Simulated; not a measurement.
# How long does r²SCAN take for C5H6BNO?

C5H6BNO (SMILES Bc1ccn(C=O)c1) has 14 atoms, and is taken here as neutral and with spin multiplicity 1. A run at the r²SCAN-D4/def2-SVP level (142 basis functions) took 2.0 s, on 2 threads of an Intel Xeon 6975P-C (Granite Rapids).

Neighbour distances include: C–O 1.20 Å, C–N 1.37 to 1.39 Å, C–C 1.35 to 1.44 Å, B–C 1.53 Å. Single points, computed with an electronic-structure code. Each one ran with 2 threads of an Intel Xeon 6975P-C (Granite Rapids).

| Method | Basis | Energy (hartree) | HOMO–LUMO gap (eV) | Wall time | Notes |
| --- | --- | --- | --- | --- | --- |
| r²SCAN-D4 | def2-SVP (142 functions) | −348.48765 | 3.53 | 2.0 s | no search from other starts |
| HF | STO-3G (46 functions) | −342.41916 | – | 0.32 s |  |

No cost ratio is given, since the runs differ in settings.

The r²SCAN-D4/def2-SVP run was launched with `dft run input.yaml --threads 2 --pin off --max-ram 5220MiB --events-out events.jsonl --progress --plain --runs-dir runs`.

Each time is the wall time of a single run on a host shared with other jobs, which makes it rough. The times of the program are those of a development build of December 2026. Unless noted, its times include a search for a lower state from other starts. Results belong to these settings; their convergence is not shown here.
